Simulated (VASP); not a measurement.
The cost of calculations on Pb11SnS12

The system is a supercell of composition Pb11SnS12. A run at the r²SCAN level (24 atoms, 3×3×2 k mesh) finished in 3.0 min in VASP, on one NVIDIA H100 GPU and 4 MPI ranks on an AMD EPYC 7R13 (Zen 3).

Cell: 24 atoms, edges of 8.651, 11.983 and 8.559 Å, angles of 90°, 90° and 133.8°, 26.66 Å³ per atom. Single points with forces and stress, computed with VASP 6.6.1. Settings: a 3×3×2 k mesh; no spin polarisation.

Method  Basis                        Gap (eV)  Pressure (GPa)  Largest force (eV/Å)  Wall time  Hardware                                              Notes
PBE     PAW (Pb_d, S, Sn_d), 520 eV  1.09      0.5             0.014                 19 min     1 MPI rank, AMD EPYC (Zen 5)                          also fields on a grid
r²SCAN  PAW (Pb_d, S, Sn_d), 440 eV  1.32      −0.5            0.192                 3.0 min    1 × NVIDIA H100 + 4 MPI ranks, AMD EPYC 7R13 (Zen 3)  also field gradients

No ratio is drawn from the two times, since the runs differ in hardware and settings. The time of r²SCAN includes a first step with PBE, which took 85 s.

Each step of the r²SCAN run was launched with:
    mpirun -np 4 vasp_std > vasp.out

Times are wall-clock times, each measured once on a shared host, where other jobs can slow it. Other jobs may have used the GPU too. Gaps lie between the cell's highest filled and lowest empty level on the k mesh. The results hold for the settings shown, and need not be converged.
